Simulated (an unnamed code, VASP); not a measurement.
Ga5Al5N10: results and run times by method

The system is an interface cell of composition Ga5Al5N10. A run at the HSE06 level (20 atoms, 4×4×1 k mesh) took 14 s in the unnamed code, on one NVIDIA H100 GPU and 4 threads of an AMD EPYC 7R13 (Zen 3).

Cell: 20 atoms, edges of 3.181, 3.181 and 21.823 Å, angles of 90°. Single points with forces, populations and analysis of states, run with the unnamed code. Settings: a 4×4×1 k mesh; no spin polarisation. Hardware for each run: one NVIDIA H100 GPU and 4 threads of an AMD EPYC 7R13 (Zen 3).

Method  Basis        Gap (eV)  Largest force (eV/Å)  Wall time  Notes
r²SCAN  PAW, 500 eV  2.79      0.078                 3.6 s
HSE06   PAW, 420 eV  3.62      0.053                 14 s       also fields on a grid

No ratio is drawn from the two times, since the runs differ in settings.

Another structure of this composition: 20 atoms, edges of 3.114, 3.114 and 25.586 Å, angles of 90°, 90° and 120°. Single points with forces and stress, run with VASP 6.6.1. Settings: no spin polarisation. Each one ran with 1 MPI rank on an AMD EPYC (Zen 5).

Method  Basis                      k mesh  Gap (eV)  Largest force (eV/Å)  Notes
PBEsol  PAW (Al, Ga_d, N), 520 eV  6×6×1   2.29      0.016
r²SCAN  PAW (Al, Ga_d, N), 580 eV  4×4×1   2.75      0.162
HSE06   PAW (Al, Ga_d, N), 520 eV  4×4×1   3.64      0.082                 PRECFOCK = Fast

The HSE06 (unnamed code) run was launched with:
    dft run in.yaml --threads 4 --pin off --max-ram 42750MiB --runs-dir r --events-out ev --progress --plain --backend cuda --devices 0, --max-vram 37GiB

Times are wall-clock times, each measured once on a shared host, where other jobs can slow it. Other jobs may have used the GPU too. The unnamed code was a development build of December 2026, and later builds may differ in speed. Gaps lie between the cell's highest filled and lowest empty level on the k mesh. Results belong to these settings; their convergence is not shown here.
